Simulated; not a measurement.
# How long does r²SCAN take for Al2NH3F?

Al2NH3F (SMILES [NH2][Al+][AlH][F]) has 7 atoms, and is taken here with a charge of +1 and with spin multiplicity 1. A run at the r²SCAN-D4/def2-SVP level (79 basis functions) took 4.2 s, on 1 thread of an AMD EPYC (Zen 3). Every run below took under ten seconds.

Neighbour distances include: Al–Al 2.60 Å, Al–F 1.63 Å, Al–N 1.75 Å, Al–H 1.53 Å. Single points, computed with an electronic-structure code. Each run used 1 thread of an AMD EPYC (Zen 3).
- r²SCAN-D4 (def2-SVP, 79 functions; no search from other starts): 4.2 s; energy −640.67609 hartree, HOMO–LUMO gap 3.68 eV
- HF (STO-3G, 31 functions): 0.43 s; energy −631.48273 hartree

No cost ratio is given, since the runs differ in settings.

The r²SCAN-D4/def2-SVP run was launched with `dft run input.yaml --threads 1 --pin off --max-ram 2610MiB --events-out events.jsonl --progress --plain --runs-dir runs`.

Each time is the wall time of a single run on a host shared with other jobs, which makes it rough. The times of the program are those of a development build of December 2026. Unless noted, its times include a search for a lower state from other starts. Results belong to these settings; their convergence is not shown here.
